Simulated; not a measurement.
# BSiHCl2F at 4 levels of theory: results, times and hardware

BSiHCl2F (SMILES FB[Si+](Cl)Cl) has 6 atoms, and is taken here with a charge of +1 and with spin multiplicity 1. A run at the MP2/def2-TZVPP level (202 basis functions) finished in 14 s, on 1 thread of an AMD EPYC (Zen 3). Every run below took under a minute.

Neighbour distances: Si–Cl 1.98 Å, B–Si 2.10 Å, B–F 1.28 Å, B–H 1.20 Å. Single points, run with an electronic-structure code. Each run used 1 thread of an AMD EPYC (Zen 3).
- PBE0 (def2-TZVPD, 221 functions; also forces): 31 s; energy −1334.54059 hartree, HOMO–LUMO gap 5.24 eV
- MP2 (def2-TZVPP, 202 functions; 17 frozen orbitals): 14 s; energy −1333.37438 hartree, correlation energy −0.80176 hartree
- CCSD(T) (def2-SVP, 87 functions; 17 frozen orbitals): 13 s; energy −1332.64845 hartree, correlation energy −0.65877 hartree

No ratio to PBE0/def2-TZVPD is drawn for MP2/def2-TZVPP or CCSD(T)/def2-SVP, since the runs differ in settings.

Another geometry was used too. Neighbour distances: Si–Cl 1.96 Å, B–Si 2.01 Å, B–F 1.29 Å, B–H 1.17 Å. Single point, computed with an electronic-structure code. Settings: def2-SVP (87 functions); no search from other starts. r²SCAN-D4 took 4.8 s on 1 thread of an AMD EPYC (Zen 3). Result: energy −1334.37309 hartree, HOMO–LUMO gap 3.46 eV.

The MP2/def2-TZVPP run was launched with `dft run input.yaml --threads 1 --pin off --max-ram 2610MiB --events-out events.jsonl --progress --plain --runs-dir runs`.

Each time is the wall time of a single run on a host shared with other jobs, which makes it rough. The times of the program are those of a development build of December 2026. Unless noted, its times include a search for a lower state from other starts. Results belong to these settings; their convergence is not shown here.
